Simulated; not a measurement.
# What PBE and MP2 cost for Mn2O4

Mn2O4 has 6 atoms, and is taken here with a charge of +1 and with spin multiplicity 2. A run at the MP2/def2-TZVP level (214 basis functions) took 13 s, on 4 threads of an Arm Neoverse V2, building on an earlier run. Every run below took under a minute.

Neighbour distances: Mn–Mn 2.61 Å, Mn–O 1.71 to 1.94 Å, O–O 1.30 Å. Single points, run with an electronic-structure code. Settings: def2-TZVP (214 functions); unrestricted; no search from other starts; started from an earlier run. Hardware for each run: 4 threads of an Arm Neoverse V2.

| Method | Energy (hartree) | Correlation energy (hartree) | Wall time | Notes |
| --- | --- | --- | --- | --- |
| PBE-D4 | −2602.05378 | – | 5.5 s | also forces |
| r²SCAN-D4 | −2602.62809 | – | 13 s |  |
| HF | −2598.86893 | – | 19 s |  |
| CAM-B3LYP-D4 | −2602.78015 | – | 12 s |  |
| PBE0-D4 | −2602.01578 | – | 11 s |  |
| PBE-QIDH | −2601.62644 | – | 17 s | 14 frozen orbitals |
| MP2 | −2600.57534 | −1.70639 | 13 s | 14 frozen orbitals |

No ratio to PBE-D4 is drawn for the higher levels, since the runs differ in settings. ⟨S²⟩ of the unrestricted determinant reaches 5.87, against 0.75 for a pure spin state.

The MP2 run was launched with `dft run in.yaml --threads 4 --pin off --events-out ev --progress --plain --max-ram 4787MiB`.

Each time is the wall time of a single run on a shared host, where other jobs can slow it. The program was a development build of December 2026, and later builds may differ in speed. Results belong to these settings; their convergence is not shown here.
